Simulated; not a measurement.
# The cost of calculations on CH2ClSi

CH2ClSi has 5 atoms, and is taken here with a charge of −1 and with spin multiplicity 1. A run at the CCSD(T)/def2-TZVPPD level (170 basis functions) finished in 27 s, on 2 threads of an Intel Xeon 6975P-C (Granite Rapids).

Neighbour distances: Si–Cl 2.24 Å, C–Cl 1.56 Å, Cl–H 1.61 Å, Si–H 1.53 Å. Single points, computed with an electronic-structure code. Settings: def2-TZVPPD (170 functions). Each run used 2 threads of an Intel Xeon 6975P-C (Granite Rapids).

| Method | Energy (hartree) | Correlation energy (hartree) | HOMO–LUMO gap (eV) | Wall time | Notes |
| --- | --- | --- | --- | --- | --- |
| PBE-D4 | −788.36845 | – | – | 2.7 s |  |
| r²SCAN-D4 | −788.65182 | – | – | 2.8 s |  |
| B3LYP-D4 | −788.77151 | – | – | 1.4 s |  |
| PBE0-D4 | −788.40045 | – | 2.37 | 1.2 s |  |
| ωB97M-V | −788.63622 | – | – | 4.0 s |  |
| CCSD(T) | −787.71093 | −0.63216 | – | 27 s | 11 frozen orbitals |

With matching settings and hardware, r²SCAN-D4 took about as long as PBE-D4, ωB97M-V about 1.5 times as long and CCSD(T) about 10 times as long. The highest filled level lies above zero in at least one run, where the extra charge is then held only by the finite basis. The T1 diagnostic reaches 0.080, so coupled cluster is less dependable here than usual.

The CCSD(T) run was launched with `dft run in.yaml --threads 2 --pin off --events-out ev --progress --plain --max-ram 4352MiB`.

Each time is the wall time of a single run on a shared host, where other jobs can slow it. The program was a development build of December 2026, and later builds may differ in speed. Unless noted, its times include a search for a lower state from other starts. Results belong to these settings; their convergence is not shown here.
